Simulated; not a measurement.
# CH6GaInSi: results and run times by method

CH6GaInSi has 10 atoms, and is taken here as neutral and with spin multiplicity 1. A run at the r²SCAN-D4/def2-SVP level (120 basis functions) took 2.0 s, on 2 threads of an Intel Xeon Platinum 8375C (Ice Lake). Every run below took under ten seconds.

Neighbour distances: In–C 2.38 Å, Si–C 1.87 Å, Si–H 1.47 to 1.50 Å, C–H 1.10 Å. No bond of normal length joins CH5InSi, Ga and H, which come within 1.91 Å. Single points, computed with an electronic-structure code. Hardware for each run: 2 threads of an Intel Xeon Platinum 8375C (Ice Lake).
- r²SCAN-D4 (def2-SVP, 120 functions; no search from other starts; core potential): 2.0 s; energy −2445.78230 hartree, HOMO–LUMO gap 1.71 eV
- HF (STO-3G, 65 functions): 7.5 s; energy −7910.08002 hartree

No cost ratio is given, since the runs differ in settings.

The r²SCAN-D4/def2-SVP run was launched with `dft run input.yaml --threads 2 --pin off --max-ram 4350MiB --events-out events.jsonl --progress --plain --runs-dir runs`.

Times are wall-clock times, each measured once on a host shared with other jobs, which makes it rough. The program was a development build of December 2026, and later builds may differ in speed. Unless noted, its times include a search for a lower state from other starts. Results belong to these settings; their convergence is not shown here.
